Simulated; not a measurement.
The cost of calculations on C3H4F

C3H4F (SMILES [CH2+]C=CF) has 8 atoms, and is taken here with a charge of +1 and with spin multiplicity 3, which need not be its ground state. A run at the PBE0/def2-TZVPD level (187 basis functions) finished in 10 s, on 2 threads of an AMD EPYC (Zen 3).

Neighbour distances: C–F 1.27 Å, C–C 1.37 to 1.39 Å, C–H 1.08 to 1.09 Å. Single point, run with an electronic-structure code. Settings: def2-TZVPD (187 functions); unrestricted. PBE0 took 10 s on 2 threads of an AMD EPYC (Zen 3). Result: energy −215.95030 hartree.

Neighbour distances: C–F 1.27 Å, C–C 1.37 to 1.39 Å, C–H 1.08 to 1.09 Å. Single point, computed with an electronic-structure code. Settings: def2-SVP (76 functions); unrestricted; no search from other starts. r²SCAN-D4 took 4.5 s on 2 threads of an AMD EPYC (Zen 3). Result: energy −215.82667 hartree.

The PBE0/def2-TZVPD run was launched with:
    dft run input.yaml --threads 2 --pin off --max-ram 4350MiB --events-out events.jsonl --progress --plain --runs-dir runs

Each time is the wall time of a single run on a shared host, where other jobs can slow it. The program was a development build of December 2026, and later builds may differ in speed. Unless noted, its times include a search for a lower state from other starts. Results belong to these settings; their convergence is not shown here.
